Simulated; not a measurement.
The cost of calculations on Zn2O2

The system is a slab of composition Zn2O2. A run at the HSE06-D3(BJ) level (4 atoms, 6×6×1 k mesh) took 14 min, on 2 threads of an Arm Neoverse V2.

Cell: 4 atoms, edges of 3.886, 3.886 and 30.000 Å, angles of 90°. Single points with forces, stress, bands on a path and populations, run with an electronic-structure code. Settings: no spin polarisation.

Method        Basis        k mesh  Gap (eV)  Largest force (eV/Å)  Wall time  Hardware                                         Notes
PBE-D3(BJ)    PAW, 420 eV  8×8×1   1.96      0.000                 48 s       2 threads, Intel Xeon Platinum 8375C (Ice Lake)  also DOS, Bader charges and fields on a grid
r²SCAN        PAW, 500 eV  8×8×1   2.40      0.287                 26 s       2 threads, Intel Xeon Platinum 8375C (Ice Lake)  also fields on a grid
HSE06-D3(BJ)  PAW, 420 eV  6×6×1   3.53      0.259                 14 min     2 threads, Arm Neoverse V2

No ratio to PBE-D3(BJ) is drawn for r²SCAN or HSE06-D3(BJ), since the runs differ in hardware or settings.

The HSE06-D3(BJ) run was launched with:
    dft run input.yaml --threads 2 --pin off --max-ram 5120MiB --backend cpu --events-out ev --progress --plain --runs-dir out

Times are wall-clock times, each measured once on a shared host, where other jobs can slow it. The times of the program are those of a development build of December 2026. Gaps lie between the cell's highest filled and lowest empty level on the k mesh. Results belong to these settings; their convergence is not shown here.
